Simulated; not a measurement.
# Sb3: results and run times by method

Sb3 has 3 atoms, and is taken here with a charge of +1 and with spin multiplicity 1. A run at the CCSD(T)/def2-TZVPP level (150 basis functions) finished in 18 s, on 4 threads of an Arm Neoverse V1, building on an earlier run.

Neighbour distances: Sb–Sb 2.76 Å. Single points, computed with an electronic-structure code. Settings: no search from other starts. Each run used 4 threads of an Arm Neoverse V1.

| Method | Basis | Energy (hartree) | Correlation energy (hartree) | HOMO–LUMO gap (eV) | Wall time | Notes |
| --- | --- | --- | --- | --- | --- | --- |
| LDA | def2-TZVP (150 functions) | −719.50443 | – | 1.90 | 0.75 s | core potential; started from an earlier run |
| PBE-D4 | def2-TZVP (150 functions) | −720.59011 | – | 1.95 | 1.2 s | core potential; started from an earlier run |
| r²SCAN-D4 | def2-TZVP (150 functions) | −720.86307 | – | 2.19 | 2.8 s | core potential; started from an earlier run |
| HF | STO-3G (81 functions) | −18754.00617 | – | 8.21 | 0.80 s |  |
| BHLYP-D4 | def2-TZVP (150 functions) | −720.38985 | – | 4.96 | 2.7 s | core potential; started from an earlier run |
| CAM-B3LYP-D4 | def2-TZVP (150 functions) | −720.53404 | – | 5.48 | 2.5 s | core potential; started from an earlier run |
| PBE0-D4 | def2-TZVP (150 functions) | −720.60763 | – | 3.50 | 2.0 s | core potential; started from an earlier run |
| B2PLYP | def2-TZVP (150 functions) | −719.96536 | – | – | 3.9 s | 12 frozen orbitals; core potential; started from an earlier run |
| MP2 | def2-TZVP (150 functions) | −718.61347 | −1.00198 | – | 2.4 s | 12 frozen orbitals; core potential; started from an earlier run |
| RPA@PBE | def2-TZVP (150 functions) | −718.88074 | −1.31231 | – | 3.9 s | 12 frozen orbitals; core potential; started from an earlier run |
| CCSD(T) | def2-TZVPP (150 functions) | −718.60409 | −0.99260 | – | 18 s | 12 frozen orbitals; core potential; started from an earlier run |

No ratio to PBE-D4/def2-TZVP is drawn for the higher levels, because of different settings or a start from an earlier run.

The CCSD(T)/def2-TZVPP run was launched with `dft run in.yaml --threads 4 --pin off --events-out ev --progress --plain --max-ram 3916MiB`.

Each time is the wall time of a single run on a shared host, where other jobs can slow it. The program was a development build of December 2026, and later builds may differ in speed. Results belong to these settings; their convergence is not shown here.
